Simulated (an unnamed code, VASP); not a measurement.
# How long does r²SCAN take for Ba2AsP3?

The system is a crystal of composition Ba2AsP3. A relaxation of cell and atoms at the r²SCAN+rVV10 level (6 atoms, 6×6×4 k mesh) needed 4.9 min in the unnamed code, on 2 threads of an Arm Neoverse V2.

Starting cell: 6 atoms, space group Pmm2, edges of 4.596, 4.451 and 7.520 Å, angles of 90°, 25.64 Å³ per atom. Relaxation of cell and atoms, run with the unnamed code. Settings: plane waves to 500 eV with PAW; a 6×6×4 k mesh; no spin polarisation. r²SCAN+rVV10 took 4.9 min on 2 threads of an Arm Neoverse V2. Result: relaxed volume 26.99 Å³/atom, no gap.

The cell is the same as at the start above. Single point with forces and stress, run with VASP 6.6.1. Settings: plane waves to 500 eV with PAW (As, Ba_sv, P); a 4×6×4 k mesh; no spin polarisation; PBEsol. Result: no gap, pressure 0.7 GPa, largest force 0.070 eV/Å.

The r²SCAN+rVV10 run was launched with `dft run input.yaml --threads 2 --pin off --max-ram 2211MiB --backend cpu --events-out ev --progress --plain --runs-dir out`.

Times are wall-clock times, each measured once on a shared host, where other jobs can slow it. The times of the unnamed code are those of a development build of December 2026. The results hold for the settings shown, and need not be converged.
